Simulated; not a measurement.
# The cost of calculations on C6H7Ga

C6H7Ga (SMILES [CH][C][CH2][GaH-]1[CH2][C+]1[CH]) has 14 atoms, and is taken here as neutral and with spin multiplicity 1. A run at the CCSD(T)/def2-SVP level (151 basis functions) took 1.9 min, on 2 threads of an Intel Xeon at 2.5 GHz (Skylake/Cascade Lake).

Neighbour distances: Ga–C 1.99 to 2.36 Å, C–C 1.22 to 1.45 Å, Ga–H 1.55 Å, C–H 1.07 to 1.10 Å. Single points, computed with an electronic-structure code. Each one ran with 2 threads of an Intel Xeon at 2.5 GHz (Skylake/Cascade Lake).
- MP2 (def2-TZVPP, 332 functions; 15 frozen orbitals): 50 s; energy −2155.65512 hartree, correlation energy −1.18201 hartree
- CCSD(T) (def2-SVP, 151 functions; 15 frozen orbitals): 1.9 min; energy −2155.04657 hartree, correlation energy −1.08061 hartree

No ratio is drawn from the two times, since the runs differ in settings.

The CCSD(T)/def2-SVP run was launched with `dft run input.yaml --threads 2 --pin off --max-ram 5220MiB --events-out events.jsonl --progress --plain --runs-dir runs`.

Times are wall-clock times, each measured once on a host shared with other jobs, which makes it rough. The times of the program are those of a development build of December 2026. Unless noted, its times include a search for a lower state from other starts. The results hold for the settings shown, and need not be converged.
